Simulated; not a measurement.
How long does CCSD(T) take for C3H5AlO?

C3H5AlO has 10 atoms, and is taken here as neutral and with spin multiplicity 1. A run at the CCSD(T)/def2-TZVPP level (236 basis functions) took 6.1 min, on 2 threads of an AMD EPYC 7B13 (Zen 3). Every run below took under ten minutes.

Neighbour distances include: Al–O 1.77 Å, Al–C 1.88 to 2.16 Å, C–O 1.38 Å, C–C 1.36 to 1.48 Å. Single points, run with an electronic-structure code. Each run used 2 threads of an AMD EPYC 7B13 (Zen 3).

Method      Basis                       Energy (hartree)  Correlation energy (hartree)  HOMO–LUMO gap (eV)  Dipole (D)  Wall time  Notes
LDA         def2-TZVPP (236 functions)  −432.38169        –                             3.17                –           1.7 s
revPBE-D4   def2-TZVPP (236 functions)  −434.97218        –                             3.25                –           2.6 s
B97M-V      def2-TZVPP (236 functions)  −434.98997        –                             3.63                –           11 s
r²SCAN-D4   def2-TZVPP (236 functions)  −434.92969        –                             3.74                0.58        6.0 s      also forces
HSE06-D4    def2-TZVPP (236 functions)  −434.71170        –                             4.42                –           4.1 s
PBE0-D4     def2-TZVPP (236 functions)  −434.72833        –                             5.19                –           3.7 s
r²SCAN0-D4  def2-TZVPP (236 functions)  −434.90044        –                             5.53                –           6.0 s
B2PLYP      def2-TZVPP (236 functions)  −434.79018        –                             –                   –           7.5 s      9 frozen orbitals
MP2         def2-QZVPP (448 functions)  −434.24225        −0.84893                      –                   –           27 s       9 frozen orbitals
RPA@PBE     def2-TZVPP (236 functions)  −434.60964        −1.28960                      –                   –           7.0 s      9 frozen orbitals
CCSD(T)     def2-TZVPP (236 functions)  −434.23551        −0.85827                      –                   –           6.1 min    9 frozen orbitals

On like hardware and at like settings, B2PLYP/def2-TZVPP took about 4.5 times as long as LDA/def2-TZVPP, RPA@PBE/def2-TZVPP about 4.2 times and CCSD(T)/def2-TZVPP about 220 times. No ratio to LDA/def2-TZVPP is drawn for r²SCAN-D4/def2-TZVPP or MP2/def2-QZVPP, since the runs differ in settings.

The CCSD(T)/def2-TZVPP run was launched with:
    dft run in.yaml --threads 2 --pin off --events-out ev --progress --plain --max-ram 4352MiB

Each time is the wall time of a single run on a shared host, where other jobs can slow it. The times of the program are those of a development build of December 2026. Unless noted, its times include a search for a lower state from other starts. The results hold for the settings shown, and need not be converged.
